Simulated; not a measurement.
# C2H8BO2 at 4 levels of theory: results, times and hardware

C2H8BO2 (SMILES CCB(O)[OH2+]) has 13 atoms, and is taken here with a charge of +1 and with spin multiplicity 1. A run at the CCSD(T)/def2-SVP level (110 basis functions) needed 9.9 s, on 2 threads of an Arm Neoverse V2. Every run below took under a minute.

Neighbour distances include: B–O 1.32 to 1.49 Å, C–C 1.53 Å, B–C 1.55 Å, O–H 0.97 Å. Single points, run with an electronic-structure code. Each run used 2 threads of an Arm Neoverse V2.

| Method | Basis | Energy (hartree) | Correlation energy (hartree) | HOMO–LUMO gap (eV) | Wall time | Notes |
| --- | --- | --- | --- | --- | --- | --- |
| PBE0 | def2-SVPD (170 functions) | −255.68666 | – | 8.91 | 4.2 s | also forces |
| MP2 | def2-TZVPP (267 functions) | −255.68690 | −0.92348 | – | 5.1 s | 5 frozen orbitals |
| CCSD(T) | def2-SVP (110 functions) | −255.27402 | −0.80930 | – | 9.9 s | 5 frozen orbitals |

No ratio to PBE0/def2-SVPD is drawn for MP2/def2-TZVPP or CCSD(T)/def2-SVP, since the runs differ in settings.

Another geometry was used too. Neighbour distances include: B–O 1.30 to 1.47 Å, C–C 1.55 Å, B–C 1.57 Å, O–H 0.96 to 0.97 Å. Single point, computed with an electronic-structure code. Settings: def2-SVP (110 functions); no search from other starts. r²SCAN-D4 took 1.6 s on 2 threads of an Arm Neoverse V2. Result: energy −255.81055 hartree.

The CCSD(T)/def2-SVP run was launched with `dft run input.yaml --threads 2 --pin off --max-ram 4350MiB --events-out events.jsonl --progress --plain --runs-dir runs`.

Each time is the wall time of a single run on a shared host, where other jobs can slow it. The program was a development build of December 2026, and later builds may differ in speed. Unless noted, its times include a search for a lower state from other starts. Results belong to these settings; their convergence is not shown here.
